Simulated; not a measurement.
# The cost of calculations on Mg2Se

Mg2Se has 3 atoms, and is taken here as neutral and with spin multiplicity 3, which need not be its ground state. A run at the PBE0-D4/def2-TZVP level (112 basis functions) took 2.4 s, on 4 threads of an Arm Neoverse V1. Every run below took under ten seconds.

Neighbour distances: Mg–Se 2.38 Å. Single points, computed with an electronic-structure code. Settings: def2-TZVP (112 functions); unrestricted; no search from other starts. Each one ran with 4 threads of an Arm Neoverse V1.
- PBE-D4 (started from an earlier run): 1.4 s; energy −2801.14695 hartree
- r²SCAN-D4 (started from an earlier run): 3.9 s; energy −2801.69176 hartree
- PBE0-D4: 2.4 s; energy −2801.26260 hartree

No ratio to PBE-D4 is drawn for r²SCAN-D4 or PBE0-D4, because of different settings or a start from an earlier run.

The PBE0-D4 run was launched with `dft run in.yaml --threads 4 --pin off --events-out ev --progress --plain --max-ram 3916MiB`.

Times are wall-clock times, each measured once on a host shared with other jobs, which makes it rough. The times of the program are those of a development build of December 2026. Results belong to these settings; their convergence is not shown here.
